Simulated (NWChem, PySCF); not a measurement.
CF2GeO at 2 levels of theory: results, times and hardware

CF2GeO (SMILES [C-]#[O+].[F][Ge][F]) has 5 atoms, and is taken here as neutral and with spin multiplicity 1. An NMR calculation at the PBE0/pcSseg-2 level (207 basis functions) needed 23 s in PySCF, on 1 thread of an Arm Neoverse V2.

Neighbour distances: Ge–F 1.78 Å, C–O 1.12 Å. No bond of normal length joins GeF2 and CO, which come within 2.78 Å. NMR calculation with field gradients, run with PySCF 2.14.0 (with in-house routines). Settings: pcSseg-2 (207 functions); density fitting. PBE0 took 23 s on 1 thread of an Arm Neoverse V2. Result: mean C shielding −7.2 ppm, HOMO–LUMO gap 6.61 eV.

Another geometry was used too. Neighbour distances: Ge–F 1.74 Å, C–O 1.12 Å. No bond of normal length joins GeF2 and CO, which come within 4.19 Å. Single point, computed with NWChem 7.3.0. Settings: 6-31G* (88 functions), B97-D. Result: energy −2390.64928 hartree, dipole 2.09 D.

Each time is the wall time of a single run on a shared host, where other jobs can slow it. Results belong to these settings; their convergence is not shown here.
